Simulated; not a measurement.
# Timings for C2H5GeLiO: HF and r²SCAN

C2H5GeLiO has 10 atoms, and is taken here as neutral and with spin multiplicity 1. A run at the r²SCAN-D4/def2-SVP level (108 basis functions) took 3.0 s, on 2 threads of an Arm Neoverse V1.

Neighbour distances include: Ge–O 1.81 Å, Ge–C 2.01 Å, Li–Ge 2.84 Å, C–C 1.33 Å. Single points, run with an electronic-structure code. Each run used 2 threads of an Arm Neoverse V1.
- r²SCAN-D4 (def2-SVP, 108 functions; no search from other starts): 3.0 s; energy −2238.43707 hartree
- HF (STO-3G, 43 functions): 0.24 s; energy −2210.63301 hartree

No ratio is drawn from the two times, since the runs differ in settings.

The r²SCAN-D4/def2-SVP run was launched with `dft run input.yaml --threads 2 --pin off --max-ram 4350MiB --events-out events.jsonl --progress --plain --runs-dir runs`.

Times are wall-clock times, each measured once on a shared host, where other jobs can slow it. The times of the program are those of a development build of December 2026. Unless noted, its times include a search for a lower state from other starts. Results belong to these settings; their convergence is not shown here.
